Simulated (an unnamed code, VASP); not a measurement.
# The cost of calculations on As2O3

The system is a crystal of composition As2O3. A run at the HSE06 level (20 atoms, 2×2×2 k mesh) took 49 s in the unnamed code, on one NVIDIA H100 GPU and 2 threads of an AMD EPYC 7R13 (Zen 3).

Cell: 20 atoms, space group Fd-3m, edges of 7.723 Å, angles of 60°, 16.29 Å³ per atom. Single points with forces, stress and bands on a path, computed with the unnamed code. Settings: no spin polarisation. Each one ran with one NVIDIA H100 GPU and 2 threads of an AMD EPYC 7R13 (Zen 3).
- PBE (plane waves to 420 eV with PAW; 4×4×4 mesh): 3.3 s; gap 4.19 eV, pressure 5.7 GPa, largest force 0.623 eV/Å
- r²SCAN (plane waves to 500 eV with PAW; 4×4×4 mesh): 3.9 s; gap 4.58 eV, pressure 0.8 GPa, largest force 0.041 eV/Å
- HSE06 (plane waves to 420 eV with PAW; 2×2×2 mesh): 49 s; gap 5.45 eV, pressure 0.2 GPa, largest force 0.280 eV/Å
- PBE0 (plane waves to 420 eV with PAW; 2×2×2 mesh): 45 s; gap 6.20 eV, pressure 0.2 GPa, largest force 0.269 eV/Å

No ratio to PBE is drawn for r²SCAN, HSE06 or PBE0, since the runs differ in settings.

Starting cell: 20 atoms, space group Fd-3m, edges of 7.830 Å, angles of 60°, 16.97 Å³ per atom. Relaxations of cell and atoms, computed with VASP 6.6.1. Settings: plane waves to 600 eV with PAW (As, O); a 4×4×4 k mesh; no spin polarisation.
- PBEsol-D4: relaxed volume 15.05 Å³/atom, gap 3.97 eV
- r²SCAN: relaxed volume 17.26 Å³/atom, gap 4.55 eV

The cell relaxes to 17.26 Å³ per atom with r²SCAN, against 15.05 with PBEsol-D4.

The r²SCAN (VASP) run was launched with `mpirun -np 4 vasp_std > vasp.out`.

Each time is the wall time of a single run on a host shared with other jobs, which makes it rough. Other jobs may have used the GPU too. The times of the unnamed code are those of a development build of December 2026. Gaps are read on the k mesh, which can miss the band edges. The results hold for the settings shown, and need not be converged.
